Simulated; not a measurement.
Pt3Pd: results and run times by method

Pt3Pd has 4 atoms, and is taken here as neutral and with spin multiplicity 3, which need not be its ground state. A run at the RPA@PBE/def2-TZVP level (160 basis functions) needed 10 s, on 4 threads of an AMD EPYC 7B13 (Zen 3), building on an earlier run.

Neighbour distances: Pt–Pt 2.56 to 2.58 Å, Pt–Pd 2.61 to 2.80 Å. Single points, computed with an electronic-structure code. Settings: def2-TZVP (160 functions); unrestricted; no search from other starts; core potential; started from an earlier run. Hardware for each run: 4 threads of an AMD EPYC 7B13 (Zen 3).

Method        Energy (hartree)  Correlation energy (hartree)  Wall time  Notes
PBE-D4        −486.15752        –                             9.5 s
r²SCAN-D4     −486.17863        –                             9.5 s
HF            −482.28408        –                             9.5 s
B3LYP-D4      −486.14555        –                             15 s
CAM-B3LYP-D4  −485.74483        –                             19 s
PBE0-D4       −485.93110        –                             16 s
MP2           −484.10495        −1.82087                      10 s       no frozen orbitals
RPA@PBE       −484.52699        −2.39027                      10 s       no frozen orbitals

No ratio to PBE-D4 is drawn for the higher levels, because of a start from an earlier run. ⟨S²⟩ of the unrestricted determinant reaches 2.40, against 2.00 for a pure spin state.

The RPA@PBE run was launched with:
    dft run in.yaml --threads 4 --pin off --events-out ev --progress --plain --max-ram 3916MiB

Each time is the wall time of a single run on a shared host, where other jobs can slow it. The program was a development build of December 2026, and later builds may differ in speed. The results hold for the settings shown, and need not be converged.
